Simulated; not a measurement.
# CH5FGe: results and run times by method

CH5FGe has 8 atoms, and is taken here as neutral and with spin multiplicity 3, which need not be its ground state. A run at the PBE0-D4/def2-TZVP level (140 basis functions) needed 10 s, on 4 threads of an Arm Neoverse V1. Every run below took under a minute.

Neighbour distances: Ge–F 1.75 Å, Ge–C 1.94 Å, Ge–H 1.54 Å, C–H 1.09 Å. Single points, computed with an electronic-structure code. Settings: def2-TZVP (140 functions); unrestricted; no search from other starts. Each one ran with 4 threads of an Arm Neoverse V1.
- PBE-D4 (started from an earlier run): 4.6 s; energy −2217.32784 hartree
- r²SCAN-D4 (started from an earlier run): 11 s; energy −2217.71477 hartree
- PBE0-D4: 10 s; energy −2217.37585 hartree

No ratio to PBE-D4 is drawn for r²SCAN-D4 or PBE0-D4, because of different settings or a start from an earlier run.

The PBE0-D4 run was launched with `dft run in.yaml --threads 4 --pin off --events-out ev --progress --plain --max-ram 3916MiB`.

Each time is the wall time of a single run on a host shared with other jobs, which makes it rough. The program was a development build of December 2026, and later builds may differ in speed. The results hold for the settings shown, and need not be converged.
